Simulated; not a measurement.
# NaMg14YO16 at 2 levels of theory: results, times and hardware

The system is a periodic cell of composition NaMg14YO16. A run at the r²SCAN level (32 atoms, 5×3×3 k mesh) took 84 s, on 1 thread of an Intel Xeon Platinum 8375C (Ice Lake). Every run below took under five minutes.

Cell: 32 atoms, space group Pmmm, edges of 4.346, 8.634 and 8.724 Å, angles of 90°, 10.23 Å³ per atom. Single points with forces, stress, populations and field gradients, run with an electronic-structure code. Settings: a 5×3×3 k mesh; no spin polarisation. Each run used 1 thread of an Intel Xeon Platinum 8375C (Ice Lake).
- PBE (plane waves to 420 eV with PAW): 46 s; gap 3.78 eV, pressure −0.4 GPa, largest force 0.117 eV/Å
- r²SCAN (plane waves to 500 eV with PAW): 84 s; gap 4.61 eV, pressure −5.3 GPa, largest force 0.111 eV/Å

No cost ratio is given, since the runs differ in settings.

The r²SCAN run was launched with `dft run input.yaml --threads 1 --pin off --max-ram 2560MiB --backend cpu --events-out ev --progress --plain --runs-dir out`.

Times are wall-clock times, each measured once on a host shared with other jobs, which makes it rough. The times of the program are those of a development build of December 2026. Gaps are read on the k mesh, which can miss the band edges. Results belong to these settings; their convergence is not shown here.
